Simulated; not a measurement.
# C2H6OSi: results and run times by method

C2H6OSi (SMILES O[SiH]1CC1) has 10 atoms, and is taken here as neutral and with spin multiplicity 1. A geometry optimisation at the B3LYP-D4/6-31G level (52 basis functions) took 13 s, on 1 thread of an Arm Neoverse V1. Every run below took under a minute.

Neighbour distances at the start include: Si–O 1.63 Å, Si–C 1.88 Å, C–C 1.55 Å, Si–H 1.44 Å. Geometry optimisations, computed with an electronic-structure code.
- PBE-D4 (def2-SVP, 90 functions): 28 s on 1 thread of an Arm Neoverse N1; energy −443.98946 hartree, dipole 1.32 D
- B3LYP-D4 (6-31G, 52 functions; no search from other starts): 13 s on 1 thread of an Arm Neoverse V1; energy −444.45612 hartree, dipole 1.73 D

No ratio is drawn from the two times, since the runs differ in hardware and settings.

The B3LYP-D4/6-31G run was launched with `dft run input.yaml --threads 1 --pin off --max-ram 2048MiB --backend cpu --events-out ev --progress --plain --runs-dir out`.

Each time is the wall time of a single run on a shared host, where other jobs can slow it. The times of the program are those of a development build of December 2026. Unless noted, its times include a search for a lower state from other starts. The results hold for the settings shown, and need not be converged.
